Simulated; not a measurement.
# The cost of calculations on Ga3H5O7

Ga3H5O7 has 15 atoms, and is taken here with a charge of +1 and with spin multiplicity 2. A run at the PBE0-D4/def2-TZVP level (391 basis functions) needed 3.4 min, on 4 threads of an Arm Neoverse N1. Every run below took under five minutes.

Neighbour distances include: Ga–Ga 2.87 to 2.95 Å, Ga–O 1.67 to 2.05 Å, O–O 1.44 Å, Ga–H 1.54 Å. Single points, computed with an electronic-structure code. Settings: def2-TZVP (391 functions); unrestricted; no search from other starts. Each one ran with 4 threads of an Arm Neoverse N1.
- PBE-D4 (started from an earlier run): 98 s; energy −6302.81970 hartree
- BHLYP-D4 (started from an earlier run): 3.4 min; energy −6303.91658 hartree
- PBE0-D4: 3.4 min; energy −6302.91951 hartree

No ratio to PBE-D4 is drawn for BHLYP-D4 or PBE0-D4, because of different settings or a start from an earlier run.

The PBE0-D4 run was launched with `dft run in.yaml --threads 4 --pin off --events-out ev --progress --plain --max-ram 6963MiB`.

Times are wall-clock times, each measured once on a shared host, where other jobs can slow it. The program was a development build of December 2026, and later builds may differ in speed. Results belong to these settings; their convergence is not shown here.
